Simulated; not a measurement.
# How long does CCSD(T) take for AlSiNH5F3?

AlSiNH5F3 (SMILES [NH3+][Al-]([F])([F])[SiH2]F) has 11 atoms, and is taken here as neutral and with spin multiplicity 1. A run at the CCSD(T)/def2-SVP level (117 basis functions) took 11 s, on 2 threads of an Intel Xeon at 2.6 GHz (Ice Lake). Every run below took under a minute.

Neighbour distances include: Al–Si 2.45 Å, Si–F 1.68 Å, Al–F 1.68 Å, Al–N 2.02 Å. Single points, run with an electronic-structure code. Each run used 2 threads of an Intel Xeon at 2.6 GHz (Ice Lake).
- MP2 (def2-TZVPP, 278 functions; 14 frozen orbitals): 6.6 s; energy −888.16220 hartree, correlation energy −1.18288 hartree
- CCSD(T) (def2-SVP, 117 functions; 14 frozen orbitals): 11 s; energy −887.29441 hartree, correlation energy −0.95761 hartree

No cost ratio is given, since the runs differ in settings.

Another geometry was used too. Neighbour distances include: Al–Si 2.40 Å, Si–F 1.65 Å, Al–F 1.67 Å, Al–N 2.11 Å. Single point, computed with an electronic-structure code. Settings: def2-SVP (117 functions); no search from other starts. r²SCAN-D4 took 1.9 s on 2 threads of an Intel Xeon at 2.6 GHz (Ice Lake). Result: energy −888.80188 hartree, HOMO–LUMO gap 5.66 eV.

The CCSD(T)/def2-SVP run was launched with `dft run input.yaml --threads 2 --pin off --max-ram 5220MiB --events-out events.jsonl --progress --plain --runs-dir runs`.

Each time is the wall time of a single run on a host shared with other jobs, which makes it rough. The times of the program are those of a development build of December 2026. Unless noted, its times include a search for a lower state from other starts. The results hold for the settings shown, and need not be converged.
